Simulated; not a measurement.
# ScTlTe2: results and run times by method

The system is a crystal of composition ScTlTe2. A run at the HSE06 level (8 atoms, 4×4×4 k mesh) needed 3.9 min, on one NVIDIA H100 GPU and 2 threads of an AMD EPYC 7R13 (Zen 3).

Cell: 8 atoms, space group I4_1/amd, edges of 7.737 Å, angles of 131.8°, 131.8° and 70.5°, 31.51 Å³ per atom. Single points with forces, stress and bands on a path, computed with an electronic-structure code. Settings: no spin polarisation.

| Method | Basis | k mesh | Gap (eV) | Pressure (GPa) | Largest force (eV/Å) | Wall time | Hardware | Notes |
| --- | --- | --- | --- | --- | --- | --- | --- | --- |
| PBE | PAW, 420 eV | 6×6×6 | 0.17 | 0.4 | 0.012 | 22 s | 2 threads, AMD EPYC 7R13 (Zen 3) | also fields on a grid |
| r²SCAN | PAW, 500 eV | 6×6×6 | 0.33 | 0.0 | 0.001 | 28 s | 2 threads, AMD EPYC 7R13 (Zen 3) | also fields on a grid |
| HSE06 | PAW, 420 eV | 4×4×4 | 0.61 | −0.2 | 0.100 | 3.9 min | 1 × NVIDIA H100 + 2 threads, AMD EPYC 7R13 (Zen 3) | also fields on a grid |
| PBE0 | PAW, 420 eV | 4×4×4 | 1.22 | −0.2 | 0.113 | 3.7 min | 1 × NVIDIA H100 + 2 threads, AMD EPYC 7R13 (Zen 3) |  |

No ratio to PBE is drawn for r²SCAN, HSE06 or PBE0, since the runs differ in hardware or settings.

Starting cell: 8 atoms, space group I4_1/amd, edges of 7.591 Å, angles of 131.7°, 131.7° and 70.7°, 29.83 Å³ per atom. Relaxation of cell and atoms, run with an electronic-structure code. Further output: fields on a grid. Settings: plane waves to 500 eV with PAW; a 6×6×6 k mesh; no spin polarisation. r²SCAN+rVV10 took 4.5 min on 4 threads of an AMD EPYC (Zen 3). Result: relaxed volume 30.77 Å³/atom, gap 0.24 eV.

The r²SCAN+rVV10 run was launched with `dft run input.yaml --threads 4 --pin off --max-ram 4608MiB --backend cpu --events-out ev --progress --plain --runs-dir out`.

Times are wall-clock times, each measured once on a host shared with other jobs, which makes it rough. Other jobs may have used the GPU too. The program was a development build of December 2026, and later builds may differ in speed. Gaps are read on the k mesh, which can miss the band edges. Results belong to these settings; their convergence is not shown here.
